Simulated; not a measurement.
# C2H5Si at 6 levels of theory: results, times and hardware

C2H5Si has 8 atoms, and is taken here with a charge of +1 and with spin multiplicity 1. A run at the CCSD(T)/def2-TZVPP level (174 basis functions) finished in 6.5 s, on 2 threads of an AMD EPYC 9B45 (Zen 5). Every run below took under ten seconds.

Neighbour distances: Si–C 1.92 Å, C–C 1.23 Å, Si–H 1.47 to 1.48 Å, C–H 1.08 to 1.31 Å. Single points, computed with an electronic-structure code. Settings: def2-TZVPP (174 functions). Each one ran with 2 threads of an AMD EPYC 9B45 (Zen 5).
- PBE-D4: 0.60 s; energy −368.09056 hartree
- r²SCAN-D4: 1.1 s; energy −368.27207 hartree
- B3LYP-D4: 0.75 s; energy −368.38464 hartree
- PBE0-D4: 0.75 s; energy −368.12799 hartree, HOMO–LUMO gap 7.70 eV
- ωB97M-V: 2.1 s; energy −368.28673 hartree
- CCSD(T) (7 frozen orbitals): 6.5 s; energy −367.72877 hartree, correlation energy −0.47277 hartree

On like hardware and at like settings, ωB97M-V took about 2.0 times as long as r²SCAN-D4, and CCSD(T) about 6.2 times. No ratio to r²SCAN-D4 is drawn for B3LYP-D4 or PBE0-D4, because of a very short run.

The CCSD(T) run was launched with `dft run in.yaml --threads 2 --pin off --events-out ev --progress --plain --max-ram 4352MiB`.

Times are wall-clock times, each measured once on a shared host, where other jobs can slow it. The times of the program are those of a development build of December 2026. Unless noted, its times include a search for a lower state from other starts. Results belong to these settings; their convergence is not shown here.
